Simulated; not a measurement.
# How long does r²SCAN take for InSi2H4?

InSi2H4 has 7 atoms, and is taken here as neutral and with spin multiplicity 2. A run at the r²SCAN-D4/def2-SVP level (82 basis functions) finished in 2.4 s, on 1 thread of an AMD EPYC 9R45 (Zen 5). Every run below took under ten seconds.

Neighbour distances: Si–Si 2.21 Å. No bond of normal length joins its 6 pieces, which come within 0.88 Å. Single points, run with an electronic-structure code. Settings: unrestricted. Each run used 1 thread of an AMD EPYC 9R45 (Zen 5).

| Method | Basis | Energy (hartree) | Wall time | Notes |
| --- | --- | --- | --- | --- |
| r²SCAN-D4 | def2-SVP (82 functions) | −771.12030 | 2.4 s | no search from other starts; core potential |
| HF | STO-3G (49 functions) | −6255.92775 | 7.5 s |  |

No cost ratio is given, since the runs differ in settings. ⟨S²⟩ of the unrestricted determinant reaches 1.27, against 0.75 for a pure spin state.

The r²SCAN-D4/def2-SVP run was launched with `dft run input.yaml --threads 1 --pin off --max-ram 2610MiB --events-out events.jsonl --progress --plain --runs-dir runs`.

Times are wall-clock times, each measured once on a host shared with other jobs, which makes it rough. The times of the program are those of a development build of December 2026. Unless noted, its times include a search for a lower state from other starts. Results belong to these settings; their convergence is not shown here.
